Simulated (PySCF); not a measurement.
# What CAM-B3LYP and PBE0 cost for C5H3FO2

C5H3FO2 (SMILES O=C1C=CC(=O)C1F) has 11 atoms, and is taken here as neutral and with spin multiplicity 1. An NMR calculation at the PBE0/pcSseg-1 level (151 basis functions) needed 13 s in PySCF, on 1 thread of an Arm Neoverse V1. Every run below took under a minute.

Neighbour distances: C–F 1.35 Å, C–O 1.20 Å, C–C 1.35 to 1.53 Å, C–H 1.09 to 1.11 Å. TDDFT calculation with polarisability, computed with PySCF 2.14.0 (with in-house routines). Settings: def2-SVPD (193 functions); density fitting; continuum solvent, dichloromethane. CAM-B3LYP (6 singlets) took 27 s on 1 thread of an Arm Neoverse V1. Result: lowest singlet excitation 3.46 eV, HOMO–LUMO gap 7.51 eV.

The geometry is the same as above. NMR calculation, computed with PySCF 2.14.0 (with in-house routines). Settings: pcSseg-1 (151 functions); density fitting; continuum solvent, dimethylsulfoxide. PBE0 took 13 s on 1 thread of an Arm Neoverse V1. Result: mean C shielding 22.2 ppm, mean H shielding 24.38 ppm, HOMO–LUMO gap 4.86 eV.

Each time is the wall time of a single run on a shared host, where other jobs can slow it. The results hold for the settings shown, and need not be converged.
